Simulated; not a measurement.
# GaPNH4F at 2 levels of theory: results, times and hardware

GaPNH4F has 8 atoms, and is taken here as neutral and with spin multiplicity 1. A run at the r²SCAN-D4/def2-SVP level (98 basis functions) finished in 1.5 s, on 2 threads of an Arm Neoverse V2. Every run below took under ten seconds.

Neighbour distances: Ga–F 1.96 Å, P–N 1.94 Å, P–H 1.40 Å, N–H 1.02 to 1.04 Å. No bond of normal length joins GaF and PNH4, which come within 1.73 Å. Single points, computed with an electronic-structure code. Hardware for each run: 2 threads of an Arm Neoverse V2.

| Method | Basis | Energy (hartree) | Wall time | Notes |
| --- | --- | --- | --- | --- |
| r²SCAN-D4 | def2-SVP (98 functions) | −2422.65311 | 1.5 s | no search from other starts |
| HF | STO-3G (41 functions) | −2391.77955 | 0.72 s |  |

No cost ratio is given, since the runs differ in settings.

The r²SCAN-D4/def2-SVP run was launched with `dft run input.yaml --threads 2 --pin off --max-ram 4350MiB --events-out events.jsonl --progress --plain --runs-dir runs`.

Each time is the wall time of a single run on a shared host, where other jobs can slow it. The times of the program are those of a development build of December 2026. Unless noted, its times include a search for a lower state from other starts. Results belong to these settings; their convergence is not shown here.
